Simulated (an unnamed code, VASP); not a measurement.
# The cost of calculations on ScOCl

The system is a crystal of composition ScOCl. A run at the HSE06 level (6 atoms, 4×4×2 k mesh) took 74 s in the unnamed code, on one NVIDIA H100 GPU and 2 threads of an AMD EPYC 7R13 (Zen 3).

Cell: 6 atoms, space group P4/nmm, edges of 3.542, 3.542 and 7.634 Å, angles of 90°, 15.96 Å³ per atom. Single points with forces, stress and bands on a path, computed with the unnamed code. Settings: no spin polarisation.

| Method | Basis | k mesh | Gap (eV) | Pressure (GPa) | Largest force (eV/Å) | Wall time | Hardware | Notes |
| --- | --- | --- | --- | --- | --- | --- | --- | --- |
| PBE | PAW, 420 eV | 8×8×4 | 3.96 | 3.1 | 0.147 | 4.0 s | 2 threads, AMD EPYC 7R13 (Zen 3) | also fields on a grid |
| r²SCAN | PAW, 500 eV | 8×8×4 | 4.45 | 1.1 | 0.011 | 6.9 s | 2 threads, AMD EPYC 7R13 (Zen 3) | also fields on a grid |
| HSE06 | PAW, 420 eV | 4×4×2 | 5.66 | 0.7 | 0.288 | 74 s | 1 × NVIDIA H100 + 2 threads, AMD EPYC 7R13 (Zen 3) |  |
| PBE0 | PAW, 420 eV | 4×4×2 | 6.42 | 0.7 | 0.283 | 44 s | 1 × NVIDIA H100 + 2 threads, AMD EPYC 7R13 (Zen 3) | also fields on a grid |
| dielectric-dependent PBE hybrid | PAW, 420 eV | 4×4×2 | 6.19 | 0.9 | 0.246 | 1.8 min | 1 × NVIDIA H100 + 2 threads, AMD EPYC 7R13 (Zen 3) |  |

No ratio to PBE is drawn for the higher levels, since the runs differ in hardware or settings.

Starting cell: 6 atoms, space group P4/nmm, edges of 3.571, 3.571 and 7.956 Å, angles of 90°, 16.91 Å³ per atom. Relaxations of cell and atoms, run with VASP 6.6.1. Settings: no spin polarisation.

| Method | Basis | k mesh | Relaxed volume (Å³/atom) | Gap (eV) |
| --- | --- | --- | --- | --- |
| LDA | PAW (Cl, O, Sc_sv), 600 eV | 6×6×3 | 14.99 | 3.90 |
| r²SCAN | PAW (Cl, O, Sc_sv), 660 eV | 7×7×3 | 16.62 | 4.47 |

Each step of the r²SCAN (VASP) run was launched with `mpirun -np 1 vasp_std > vasp.out`.

Each time is the wall time of a single run on a host shared with other jobs, which makes it rough. Other jobs may have used the GPU too. The times of the unnamed code are those of a development build of December 2026. Gaps are read on the k mesh, which can miss the band edges. The results hold for the settings shown, and need not be converged.
